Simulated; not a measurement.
# C4H7AlS at 2 levels of theory: results, times and hardware

C4H7AlS (SMILES C#[C][Al]([CH3])[CH2]S) has 13 atoms, and is taken here as neutral and with spin multiplicity 1. A run at the r²SCAN-D4/def2-SVP level (127 basis functions) needed 11 s, on 2 threads of an Intel Xeon at 2.5 GHz (Skylake/Cascade Lake). Every run below took under a minute.

Neighbour distances include: C–S 1.84 Å, Al–C 1.95 to 2.01 Å, C–C 1.21 Å, S–H 1.34 Å. Single points, computed with an electronic-structure code. Each run used 2 threads of an Intel Xeon at 2.5 GHz (Skylake/Cascade Lake).

| Method | Basis | Energy (hartree) | HOMO–LUMO gap (eV) | Wall time | Notes |
| --- | --- | --- | --- | --- | --- |
| r²SCAN-D4 | def2-SVP (127 functions) | −796.73536 | 3.21 | 11 s | no search from other starts |
| HF | STO-3G (45 functions) | −785.84360 | – | 2.8 s |  |

No ratio is drawn from the two times, since the runs differ in settings. A busy host probably lengthened the run of HF/STO-3G.

The r²SCAN-D4/def2-SVP run was launched with `dft run input.yaml --threads 2 --pin off --max-ram 5220MiB --events-out events.jsonl --progress --plain --runs-dir runs`.

Times are wall-clock times, each measured once on a shared host, where other jobs can slow it. The program was a development build of December 2026, and later builds may differ in speed. Unless noted, its times include a search for a lower state from other starts. The results hold for the settings shown, and need not be converged.
